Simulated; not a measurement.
Co12 at 2 levels of theory: results, times and hardware

The system is a slab of composition Co12. A run at the r²SCAN level (12 atoms, 13×8×1 k mesh) took 14 min, on 4 threads of an Arm Neoverse N1.

Starting cell: 12 atoms, edges of 2.430, 3.918 and 27.222 Å, angles of 90°. Relaxation of the atoms, run with an electronic-structure code. Further output: populations. Settings: plane waves to 420 eV with PAW; a 13×9×1 k mesh; spin-polarised. LDA took 13 min on 2 threads of an Intel Xeon at 2.6 GHz (Ice Lake). Result: no gap, net moment 19.02 μB.

Another structure of this composition: 12 atoms, edges of 2.471, 4.018 and 27.412 Å, angles of 90°. Single point with forces and populations, computed with an electronic-structure code. Settings: plane waves to 500 eV with PAW (an earlier set); a 13×8×1 k mesh; spin-polarised. r²SCAN took 14 min on 4 threads of an Arm Neoverse N1. Result: no gap, largest force 0.526 eV/Å, net moment 21.53 μB.

The forces show that the atoms are well away from equilibrium.

The r²SCAN run was launched with:
    dft run input.yaml --threads 4 --pin off --max-ram 10240MiB --backend cpu --events-out ev --progress --plain --runs-dir out

Times are wall-clock times, each measured once on a host shared with other jobs, which makes it rough. The program was a development build of December 2026, and later builds may differ in speed. With spin, its times can include a search for a lower state. Some runs may not have reached the lowest state. Results belong to these settings; their convergence is not shown here.
